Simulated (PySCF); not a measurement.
# How long does B3LYP take for C5H13BO2Si?

C5H13BO2Si (SMILES OB(O)C1CC[SiH2]CC1) has 22 atoms, and is taken here as neutral and with spin multiplicity 1. A run at the B3LYP/def2-SVP level (195 basis functions) finished in 17 s in PySCF, on 1 thread of an Arm Neoverse V1. Every run below took under a minute.

Neighbour distances include: Si–C 1.90 Å, B–O 1.35 to 1.36 Å, C–C 1.53 to 1.54 Å, B–C 1.61 Å. NMR calculation with field gradients, run with PySCF 2.14.0 (with in-house routines). Settings: 6-31G* (156 functions); density fitting. B97-2 took 28 s on 1 thread of an Arm Neoverse V1. Result: mean C shielding 173.3 ppm, mean H shielding 30.38 ppm, HOMO–LUMO gap 8.80 eV.

The geometry is the same as above. Single point, computed with PySCF 2.14.0 (with in-house routines). Settings: def2-SVP (195 functions); density fitting. B3LYP took 17 s on 1 thread of an Arm Neoverse V1. Result: energy −662.93361 hartree, HOMO–LUMO gap 8.44 eV, dipole 1.23 D.

Times are wall-clock times, each measured once on a shared host, where other jobs can slow it. The results hold for the settings shown, and need not be converged.
